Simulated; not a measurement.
# The cost of calculations on C6H14Cl2O2Ti

C6H14Cl2O2Ti has 25 atoms, and is taken here with a charge of −1 and with spin multiplicity 2. A run at the PBE0-D4/def2-TZVP level (451 basis functions) took 14 s, on one NVIDIA H100 GPU and 2 threads of an AMD EPYC 7R13 (Zen 3). Every run below took under a minute.

Neighbour distances include: Ti–Cl 2.23 Å, Ti–O 1.76 Å, C–O 1.42 Å, C–C 1.53 Å. Single points, run with an electronic-structure code. Settings: def2-TZVP (451 functions); unrestricted; no search from other starts; density fitting. Hardware for each run: one NVIDIA H100 GPU and 2 threads of an AMD EPYC 7R13 (Zen 3).
- PBE-D4 (started from an earlier run): 13 s; energy −2156.79152 hartree
- HF (started from an earlier run): 4.7 s; energy −2152.96696 hartree
- PBE0-D4: 14 s; energy −2156.91974 hartree

No ratio to PBE-D4 is drawn for PBE0-D4, since the runs differ in settings. The highest filled level lies above zero in at least one run, where the extra charge is then held only by the finite basis.

The PBE0-D4 run was launched with `dft run in.yaml --threads 2 --pin off --events-out ev --progress --plain --max-ram 32768MiB --backend cuda --devices 0, --max-vram 18GiB`.

Each time is the wall time of a single run on a shared host, where other jobs can slow it. Other jobs may have used the GPU too. The times of the program are those of a development build of December 2026. The results hold for the settings shown, and need not be converged.
